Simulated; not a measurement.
# C4H4N2S: results and run times by method

C4H4N2S (SMILES C=Nc1cncs1) has 11 atoms, and is taken here as neutral and with spin multiplicity 1. A run at the CCSD(T)/def2-SVP level (122 basis functions) finished in 23 s, on 2 threads of an Intel Xeon at 2.7 GHz. Every run below took under a minute.

Neighbour distances: C–S 1.75 to 1.76 Å, C–N 1.28 to 1.38 Å, C–C 1.40 Å, C–H 1.10 to 1.12 Å. Single points, computed with an electronic-structure code. Hardware for each run: 2 threads of an Intel Xeon at 2.7 GHz.

| Method | Basis | Energy (hartree) | Correlation energy (hartree) | Wall time | Notes |
| --- | --- | --- | --- | --- | --- |
| MP2 | def2-TZVPP (284 functions) | −661.48382 | −1.20330 | 13 s | 11 frozen orbitals |
| CCSD(T) | def2-SVP (122 functions) | −660.90140 | −1.05963 | 23 s | 11 frozen orbitals |

No cost ratio is given, since the runs differ in settings.

Another geometry was used too. Neighbour distances: C–S 1.74 Å, C–N 1.26 to 1.36 Å, C–C 1.38 Å, C–H 1.07 to 1.09 Å. Single point, computed with an electronic-structure code. Settings: def2-SVP (122 functions); no search from other starts. r²SCAN-D4 took 2.2 s on 2 threads of an Intel Xeon at 2.7 GHz. Result: energy −661.98930 hartree.

The CCSD(T)/def2-SVP run was launched with `dft run input.yaml --threads 2 --pin off --max-ram 4350MiB --events-out events.jsonl --progress --plain --runs-dir runs`.

Each time is the wall time of a single run on a host shared with other jobs, which makes it rough. The times of the program are those of a development build of December 2026. Unless noted, its times include a search for a lower state from other starts. The results hold for the settings shown, and need not be converged.
